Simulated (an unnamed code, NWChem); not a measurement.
# The cost of calculations on C2H6SSi

C2H6SSi (SMILES C[Si]SC) has 10 atoms, and is taken here as neutral and with spin multiplicity 1. A run at the CCSD(T)/def2-QZVPP level (434 basis functions) took 21 s in the unnamed code, on one NVIDIA H100 GPU and 2 threads of an AMD EPYC 7R13 (Zen 3).

Neighbour distances: Si–S 2.11 Å, C–S 1.81 Å, Si–C 1.90 Å, C–H 1.09 to 1.10 Å. Single points, computed with the unnamed code.

| Method | Basis | Energy (hartree) | Correlation energy (hartree) | HOMO–LUMO gap (eV) | Dipole (D) | Wall time | Hardware | Notes |
| --- | --- | --- | --- | --- | --- | --- | --- | --- |
| PBE-D4 | def2-TZVPP (230 functions) | −767.13122 | – | 2.65 | 0.51 | 2.8 s | 2 threads, AMD EPYC 7R13 (Zen 3) | also forces |
| r²SCAN-D4 | def2-TZVPP (230 functions) | −767.45068 | – | 2.93 | 0.53 | 5.0 s | 2 threads, AMD EPYC 7R13 (Zen 3) | also forces |
| B3LYP-D4 | def2-TZVPP (230 functions) | −767.61319 | – | 4.12 | 0.51 | 6.0 s | 2 threads, AMD EPYC 7R13 (Zen 3) | also forces |
| PBE0-D4 | def2-TZVPP (230 functions) | −767.20203 | – | 4.46 | – | 3.9 s | 2 threads, AMD EPYC 7R13 (Zen 3) |  |
| ωB97M-V | def2-TZVPP (230 functions) | −767.46528 | – | 8.44 | 0.48 | 11 s | 2 threads, AMD EPYC 7R13 (Zen 3) | also forces |
| B2PLYP | def2-TZVPP (230 functions) | −767.22876 | – | – | – | 7.0 s | 2 threads, AMD EPYC 7R13 (Zen 3) | 12 frozen orbitals |
| CCSD(T) | def2-TZVPP (230 functions) | −766.45598 | −0.71968 | – | – | 7.5 s | 1 × NVIDIA H100 + 2 threads, AMD EPYC 7R13 (Zen 3) | 12 frozen orbitals |
| CCSD(T) | def2-QZVPP (434 functions) | −766.52136 | −0.76139 | – | – | 21 s | 1 × NVIDIA H100 + 2 threads, AMD EPYC 7R13 (Zen 3) | 12 frozen orbitals |

With matching settings and hardware, r²SCAN-D4/def2-TZVPP took about 1.8 times as long as PBE-D4/def2-TZVPP, and ωB97M-V/def2-TZVPP about 3.9 times. No ratio to PBE-D4/def2-TZVPP is drawn for some of the others, since the runs differ in hardware or settings.

Neighbour distances at the start: Si–S 2.17 Å, C–S 1.83 Å, Si–C 1.92 Å, C–H 1.08 to 1.09 Å. Geometry optimisation, run with the unnamed code. Settings: def2-TZVP (172 functions). PBE0-D4 took 87 s on one NVIDIA H100 GPU and 2 threads of an AMD EPYC 7R13 (Zen 3). Result: energy −767.19978 hartree, dipole 0.47 D.

Another geometry was used too. Neighbour distances: Si–S 2.11 Å, C–S 1.82 Å, Si–C 1.91 Å, C–H 1.09 to 1.10 Å. Single point, computed with NWChem 7.3.0. Settings: STO-6G (34 functions), MP2 (12 frozen orbitals). Result: energy −763.26710 hartree, correlation energy −0.16324 hartree.

The CCSD(T)/def2-QZVPP run was launched with `dft run in.yaml --threads 2 --pin off --events-out ev --progress --plain --max-ram 32768MiB --backend cuda --devices 0, --max-vram 18GiB`.

Each time is the wall time of a single run on a host shared with other jobs, which makes it rough. Other jobs may have used the GPU too. The times of the unnamed code are those of a development build of December 2026. Unless noted, its times include a search for a lower state from other starts. Results belong to these settings; their convergence is not shown here.
